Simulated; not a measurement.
# Timings for BSiSbH4: HF and r²SCAN

BSiSbH4 (SMILES [BH2-]1[Si][SbH2+]1) has 7 atoms, and is taken here as neutral and with spin multiplicity 3, which need not be its ground state. A run at the r²SCAN-D4/def2-SVP level (78 basis functions) took 4.2 s, on 1 thread of an Arm Neoverse V2. Every run below took under ten seconds.

Neighbour distances include: Si–Sb 3.00 Å, B–Sb 2.26 Å, B–Si 2.01 Å, Sb–H 1.73 Å. Single points, computed with an electronic-structure code. Settings: unrestricted. Each one ran with 1 thread of an Arm Neoverse V2.

| Method | Basis | Energy (hartree) | Wall time | Notes |
| --- | --- | --- | --- | --- |
| r²SCAN-D4 | def2-SVP (78 functions) | −556.80547 | 4.2 s | no search from other starts; core potential |
| HF | STO-3G (45 functions) | −6563.54563 | 1.3 s |  |

No cost ratio is given, since the runs differ in settings.

The r²SCAN-D4/def2-SVP run was launched with `dft run input.yaml --threads 1 --pin off --max-ram 2610MiB --events-out events.jsonl --progress --plain --runs-dir runs`.

Each time is the wall time of a single run on a host shared with other jobs, which makes it rough. The times of the program are those of a development build of December 2026. Unless noted, its times include a search for a lower state from other starts. Results belong to these settings; their convergence is not shown here.
